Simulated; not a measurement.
# C4H5BBrN at 2 levels of theory: results, times and hardware

C4H5BBrN (SMILES NC1=C(Br)BC=C1) has 12 atoms, and is taken here as neutral and with spin multiplicity 1. A run at the r²SCAN-D4/def2-SVP level (141 basis functions) finished in 11 s, on 2 threads of an Intel Xeon at 2.5 GHz (Skylake/Cascade Lake). Every run below took under a minute.

Neighbour distances include: C–Br 1.92 Å, C–N 1.34 Å, C–C 1.33 to 1.49 Å, B–C 1.51 to 1.60 Å. Single points, computed with an electronic-structure code. Hardware for each run: 2 threads of an Intel Xeon at 2.5 GHz (Skylake/Cascade Lake).

| Method | Basis | Energy (hartree) | HOMO–LUMO gap (eV) | Wall time | Notes |
| --- | --- | --- | --- | --- | --- |
| r²SCAN-D4 | def2-SVP (141 functions) | −2808.52009 | 1.61 | 11 s | no search from other starts |
| HF | STO-3G (53 functions) | −2775.24368 | – | 2.5 s |  |

No cost ratio is given, since the runs differ in settings.

The r²SCAN-D4/def2-SVP run was launched with `dft run input.yaml --threads 2 --pin off --max-ram 5220MiB --events-out events.jsonl --progress --plain --runs-dir runs`.

Each time is the wall time of a single run on a host shared with other jobs, which makes it rough. The program was a development build of December 2026, and later builds may differ in speed. Unless noted, its times include a search for a lower state from other starts. The results hold for the settings shown, and need not be converged.
